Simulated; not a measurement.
# How long does CCSD(T) take for C2H3BS?

C2H3BS has 7 atoms, and is taken here as neutral and with spin multiplicity 1. A run at the CCSD(T)/def2-TZVPP level (177 basis functions) finished in 30 s, on 2 threads of an Arm Neoverse V2.

Neighbour distances include: C–S 1.90 Å, B–S 1.73 Å, C–C 1.58 Å, B–C 1.36 to 1.79 Å. Single points, run with an electronic-structure code. Settings: def2-TZVPP (177 functions). Hardware for each run: 2 threads of an Arm Neoverse V2.
- PBE-D4: 1.8 s; energy −500.70851 hartree
- r²SCAN-D4: 3.8 s; energy −500.92496 hartree
- B3LYP-D4: 2.5 s; energy −501.04315 hartree
- PBE0-D4: 2.4 s; energy −500.75037 hartree, HOMO–LUMO gap 4.54 eV
- ωB97M-V: 7.5 s; energy −500.94814 hartree
- CCSD(T) (8 frozen orbitals): 30 s; energy −500.29717 hartree, correlation energy −0.65887 hartree

With matching settings and hardware, r²SCAN-D4 took about 2.1 times as long as PBE-D4, ωB97M-V about 4.2 times and CCSD(T) about 17 times.

The CCSD(T) run was launched with `dft run in.yaml --threads 2 --pin off --events-out ev --progress --plain --max-ram 4352MiB`.

Times are wall-clock times, each measured once on a host shared with other jobs, which makes it rough. The program was a development build of December 2026, and later builds may differ in speed. Unless noted, its times include a search for a lower state from other starts. Results belong to these settings; their convergence is not shown here.
